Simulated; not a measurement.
# What PBE and CCSD(T) cost for GaH4Cl

GaH4Cl has 6 atoms, and is taken here as neutral and with spin multiplicity 1. A run at the CCSD(T)/def2-TZVPP level (146 basis functions) finished in 17 s, on 2 threads of an Arm Neoverse V2. Every run below took under a minute.

Neighbour distances: Ga–Cl 2.16 Å, Ga–H 1.56 Å, H–H 0.75 Å. No bond of normal length joins GaH2Cl and H2, which come within 2.51 Å. The geometry need not be a minimum. Single points, run with an electronic-structure code. Each one ran with 2 threads of an Arm Neoverse V2.

| Method | Basis | Energy (hartree) | Correlation energy (hartree) | HOMO–LUMO gap (eV) | Wall time | Notes |
| --- | --- | --- | --- | --- | --- | --- |
| LDA | def2-TZVPP (146 functions) | −2382.91034 | – | – | 0.70 s |  |
| PBE-D4 | def2-TZVPP (146 functions) | −2386.99195 | – | – | 1.2 s |  |
| B97M-V | def2-TZVPP (146 functions) | −2386.99807 | – | – | 6.5 s |  |
| r²SCAN-D4 | def2-TZVPP (146 functions) | −2387.43987 | – | – | 2.7 s |  |
| HF | STO-3G (31 functions) | −2357.77874 | – | – | 0.10 s |  |
| B3LYP-D4 | def2-TZVPP (146 functions) | −2387.56281 | – | – | 1.8 s |  |
| PBE0-D4 | def2-TZVPP (146 functions) | −2387.07369 | – | 7.05 | 1.8 s |  |
| ωB97M-V | def2-TZVPP (146 functions) | −2387.33717 | – | – | 6.0 s |  |
| PBE-QIDH | def2-TZVPP (146 functions) | −2386.65373 | – | – | 2.8 s | 14 frozen orbitals |
| MP2 | def2-QZVPP (279 functions) | −2385.88036 | −0.72247 | – | 8.5 s | 14 frozen orbitals |
| RPA@PBE | def2-TZVPP (146 functions) | −2385.82545 | −0.76651 | – | 2.4 s | 14 frozen orbitals |
| CCSD(T) | def2-TZVPP (146 functions) | −2385.60375 | −0.50001 | – | 17 s | 14 frozen orbitals |

At the same numerical settings on the same kind of machine, PBE-QIDH/def2-TZVPP took about 2.3 times as long as PBE-D4/def2-TZVPP, RPA@PBE/def2-TZVPP about 2.0 times and CCSD(T)/def2-TZVPP about 14 times. No ratio to PBE-D4/def2-TZVPP is drawn for MP2/def2-QZVPP, since the runs differ in settings.

The CCSD(T)/def2-TZVPP run was launched with `dft run in.yaml --threads 2 --pin off --events-out ev --progress --plain --max-ram 4352MiB`.

Times are wall-clock times, each measured once on a shared host, where other jobs can slow it. The times of the program are those of a development build of December 2026. Unless noted, its times include a search for a lower state from other starts. Results belong to these settings; their convergence is not shown here.
